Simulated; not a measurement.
# Sr2MgH6: results and run times by method

The system is a crystal of composition Sr2MgH6. A relaxation of cell and atoms at the r²SCAN level (9 atoms, 6×6×6 k mesh) needed 22 s, on 1 thread of an Intel Xeon 6975P-C (Granite Rapids). Every run below took under a minute.

Starting cell: 9 atoms, space group P-3m1, edges of 5.475, 5.475 and 4.188 Å, angles of 90°, 90° and 120°, 12.08 Å³ per atom. Relaxations of cell and atoms, computed with an electronic-structure code. Settings: a 6×6×6 k mesh; no spin polarisation.
- PBEsol (plane waves to 420 eV with PAW): 7.7 s on 4 threads of an Arm Neoverse V1; relaxed volume 11.67 Å³/atom, gap 2.48 eV
- r²SCAN (plane waves to 500 eV with PAW): 22 s on 1 thread of an Intel Xeon 6975P-C (Granite Rapids); relaxed volume 12.06 Å³/atom, gap 3.31 eV

No ratio is drawn from the two times, since the runs differ in hardware and settings.

The r²SCAN run was launched with `dft run input.yaml --threads 1 --pin off --max-ram 2560MiB --backend cpu --events-out ev --progress --plain --runs-dir out`.

Times are wall-clock times, each measured once on a shared host, where other jobs can slow it. The times of the program are those of a development build of December 2026. Gaps are read on the k mesh, which can miss the band edges. Results belong to these settings; their convergence is not shown here.
